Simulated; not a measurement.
# Timings for Mg4: revPBE and PBE0

Mg4 has 4 atoms, and is taken here with a charge of −1 and with spin multiplicity 4, which need not be its ground state. A run at the PBE0/STO-3G level (36 basis functions) finished in 2.6 s, on 4 threads of an Arm Neoverse V1. Every run below took under ten seconds.

Neighbour distances: Mg–Mg 3.06 Å. Single points, run with an electronic-structure code. Settings: unrestricted; no search from other starts. Each one ran with 4 threads of an Arm Neoverse V1.

| Method | Basis | Energy (hartree) | Wall time | Notes |
| --- | --- | --- | --- | --- |
| revPBE | pcseg-2 (76 functions) | −800.13492 | 2.6 s |  |
| PBE0 | STO-3G (36 functions) | −788.95014 | 2.6 s | also forces |

No ratio is drawn from the two times, since the runs differ in settings.

The PBE0/STO-3G run was launched with `dft run in.yaml --threads 4 --pin off --events-out ev --progress --plain --max-ram 3916MiB`.

Times are wall-clock times, each measured once on a host shared with other jobs, which makes it rough. The times of the program are those of a development build of December 2026. Results belong to these settings; their convergence is not shown here.
